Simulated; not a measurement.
# Timings for C2H6BClGe: r²SCANh and r²SCAN0

C2H6BClGe (SMILES C[B]1[CH2][GeH]1[Cl]) has 11 atoms, and is taken here as neutral and with spin multiplicity 3, which need not be its ground state. A run at the r²SCAN0/cc-pVTZ-DK level (251 basis functions) needed 39 s, on 4 threads of an Arm Neoverse V2. Every run below took under a minute.

Neighbour distances include: Ge–Cl 2.16 Å, Ge–C 2.26 Å, B–Ge 1.99 Å, B–C 1.46 to 1.55 Å. Single point, computed with an electronic-structure code. Settings: cc-pVTZ-DK (251 functions); restricted open-shell; density fitting. r²SCAN0 took 39 s on 4 threads of an Arm Neoverse V2. Result: energy −2664.92045 hartree.

Another geometry was used too. Neighbour distances include: Ge–Cl 2.21 Å, Ge–C 2.18 Å, B–Ge 1.97 Å, B–C 1.44 to 1.55 Å. The geometry need not be a minimum. Single point, computed with an electronic-structure code. Settings: def2-mTZVP (133 functions); unrestricted. r²SCANh took 16 s on 4 threads of an Arm Neoverse V2. Result: energy −2641.58496 hartree.

The r²SCAN0/cc-pVTZ-DK run was launched with `dft run in.yaml --threads 4 --pin off --events-out ev --progress --plain --max-ram 10444MiB`.

Each time is the wall time of a single run on a host shared with other jobs, which makes it rough. The times of the program are those of a development build of December 2026. Unless noted, its times include a search for a lower state from other starts. The results hold for the settings shown, and need not be converged.
